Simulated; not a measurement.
# Timings for C4H6FN3: r²SCAN, CCSD(T) and more

C4H6FN3 (SMILES Cn1cnc(CF)n1) has 14 atoms, and is taken here as neutral and with spin multiplicity 1. A run at the CCSD(T)/def2-SVP level (142 basis functions) needed 32 s, on 4 threads of an Arm Neoverse V2.

Neighbour distances include: C–F 1.39 Å, N–N 1.34 Å, C–N 1.32 to 1.45 Å, C–C 1.49 Å. Single points, computed with an electronic-structure code. Each one ran with 4 threads of an Arm Neoverse V2.
- MP2 (def2-TZVPP, 332 functions; 8 frozen orbitals): 7.8 s; energy −419.38924 hartree, correlation energy −1.50076 hartree
- CCSD(T) (def2-SVP, 142 functions; 8 frozen orbitals): 32 s; energy −418.69519 hartree, correlation energy −1.29180 hartree

No cost ratio is given, since the runs differ in settings.

Another geometry was used too. Neighbour distances include: C–F 1.38 Å, N–N 1.33 Å, C–N 1.31 to 1.43 Å, C–C 1.49 Å. Single point, run with an electronic-structure code. Settings: def2-SVP (142 functions); no search from other starts. r²SCAN-D4 took 1.7 s on 4 threads of an Arm Neoverse V2. Result: energy −419.57891 hartree.

The CCSD(T)/def2-SVP run was launched with `dft run input.yaml --threads 4 --pin off --max-ram 7830MiB --events-out events.jsonl --progress --plain --runs-dir runs`.

Each time is the wall time of a single run on a host shared with other jobs, which makes it rough. The times of the program are those of a development build of December 2026. Unless noted, its times include a search for a lower state from other starts. The results hold for the settings shown, and need not be converged.
